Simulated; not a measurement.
# Timings for SnH6SO: PBE, CCSD(T) and more

SnH6SO has 9 atoms, and is taken here as neutral and with spin multiplicity 1. A run at the CCSD(T)/def2-TZVPP level (207 basis functions) finished in 69 s, on 4 threads of an Arm Neoverse V2. Every run below took under five minutes.

Neighbour distances: Sn–O 1.98 Å, Sn–H 1.70 to 1.71 Å, S–H 1.34 to 1.35 Å, O–H 0.96 Å. No bond of normal length joins SnH4O and H2S, which come within 2.07 Å. The geometry need not be a minimum. Single points, computed with an electronic-structure code. Settings: core potential. Each one ran with 4 threads of an Arm Neoverse V2.

| Method | Basis | Energy (hartree) | Correlation energy (hartree) | HOMO–LUMO gap (eV) | Wall time | Notes |
| --- | --- | --- | --- | --- | --- | --- |
| LDA | def2-TZVPP (207 functions) | −689.05334 | – | – | 0.75 s |  |
| PBE-D4 | def2-TZVPP (207 functions) | −691.09856 | – | – | 1.2 s |  |
| B97M-V | def2-TZVPP (207 functions) | −691.24394 | – | – | 5.5 s |  |
| r²SCAN-D4 | def2-TZVPP (207 functions) | −691.37493 | – | – | 2.5 s |  |
| B3LYP-D4 | def2-TZVPP (207 functions) | −691.47113 | – | – | 1.7 s |  |
| PBE0-D4 | def2-TZVPP (207 functions) | −691.14449 | – | 6.54 | 1.8 s |  |
| ωB97M-V | def2-TZVPP (207 functions) | −691.24794 | – | – | 5.5 s |  |
| B2PLYP | def2-TZVPP (207 functions) | −690.96904 | – | – | 3.2 s | 10 frozen orbitals |
| MP2 | def2-QZVPP (389 functions) | −690.32557 | −1.03291 | – | 9.5 s | 10 frozen orbitals |
| RPA@PBE | def2-TZVPP (207 functions) | −690.46873 | −1.24503 | – | 3.3 s | 10 frozen orbitals |
| CCSD(T) | def2-TZVPP (207 functions) | −690.11911 | −0.84410 | – | 69 s | 10 frozen orbitals |

On like hardware and at like settings, B2PLYP/def2-TZVPP took about 2.7 times as long as PBE-D4/def2-TZVPP, RPA@PBE/def2-TZVPP about 2.7 times and CCSD(T)/def2-TZVPP about 57 times. No ratio to PBE-D4/def2-TZVPP is drawn for MP2/def2-QZVPP, since the runs differ in settings.

The CCSD(T)/def2-TZVPP run was launched with `dft run in.yaml --threads 4 --pin off --events-out ev --progress --plain --max-ram 9574MiB`.

Each time is the wall time of a single run on a shared host, where other jobs can slow it. The program was a development build of December 2026, and later builds may differ in speed. Unless noted, its times include a search for a lower state from other starts. Results belong to these settings; their convergence is not shown here.
